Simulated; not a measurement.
# C6H7BrO at 3 levels of theory: results, times and hardware

C6H7BrO (SMILES Cc1occ(Br)c1C) has 15 atoms, and is taken here as neutral and with spin multiplicity 1. A run at the CCSD(T)/def2-SVP level (165 basis functions) needed 94 s, on 4 threads of an Arm Neoverse V1. Every run below took under five minutes.

Neighbour distances: C–Br 1.88 Å, C–O 1.35 to 1.37 Å, C–C 1.36 to 1.50 Å, C–H 1.09 to 1.10 Å. Single points, computed with an electronic-structure code. Each run used 4 threads of an Arm Neoverse V1.
- MP2 (def2-TZVPP, 363 functions; 16 frozen orbitals): 18 s; energy −2880.13760 hartree, correlation energy −1.48939 hartree
- CCSD(T) (def2-SVP, 165 functions; 16 frozen orbitals): 94 s; energy −2879.30382 hartree, correlation energy −1.31316 hartree

No cost ratio is given, since the runs differ in settings.

Another geometry was used too. Neighbour distances: C–Br 1.88 Å, C–O 1.34 to 1.35 Å, C–C 1.36 to 1.49 Å, C–H 1.07 to 1.09 Å. Single point, computed with an electronic-structure code. Settings: def2-SVP (165 functions); no search from other starts. r²SCAN-D4 took 3.0 s on 4 threads of an Arm Neoverse V1. Result: energy −2881.49613 hartree.

The CCSD(T)/def2-SVP run was launched with `dft run input.yaml --threads 4 --pin off --max-ram 7830MiB --events-out events.jsonl --progress --plain --runs-dir runs`.

Each time is the wall time of a single run on a shared host, where other jobs can slow it. The times of the program are those of a development build of December 2026. Unless noted, its times include a search for a lower state from other starts. The results hold for the settings shown, and need not be converged.
